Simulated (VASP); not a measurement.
# The cost of calculations on In7P8

The system is a supercell of composition In7P8. A run at the r²SCAN level (15 atoms, 1×1×1 k mesh) needed 5.1 min in VASP, with 1 MPI rank on an Intel Xeon (Emerald Rapids). Every run below took under ten minutes.

Cell: 15 atoms, edges of 8.193 Å, angles of 60°, 25.92 Å³ per atom. Single point with forces and stress, run with VASP 6.6.1. Settings: plane waves to 520 eV with PAW (In_d, P); a 2×2×2 k mesh; no spin polarisation. PBE took 2.8 min with 1 MPI rank on an Intel Xeon 6975P-C (Granite Rapids). Result: no gap, pressure 1.2 GPa, largest force 0.013 eV/Å.

Another structure of this composition: 15 atoms, edges of 8.348 Å, angles of 60°, 27.43 Å³ per atom. Single point with forces, stress and populations, computed with VASP 6.6.1. Settings: plane waves to 440 eV with PAW (In_d, P); a 1×1×1 k mesh; spin-polarised. r²SCAN took 5.1 min with 1 MPI rank on an Intel Xeon (Emerald Rapids). Result: pressure 2.8 GPa, largest force 0.638 eV/Å, net moment 3.00 μB.

The forces show that the atoms are well away from equilibrium. The time of r²SCAN includes a first step with PBE, which took 1.7 min.

Each step of the r²SCAN run was launched with `mpirun -np 1 vasp_gam > vasp.out`.

Each time is the wall time of a single run on a host shared with other jobs, which makes it rough. The 1×1×1 and 2×2×2 meshes are coarse, and a denser one would cost more. The results hold for the settings shown, and need not be converged.
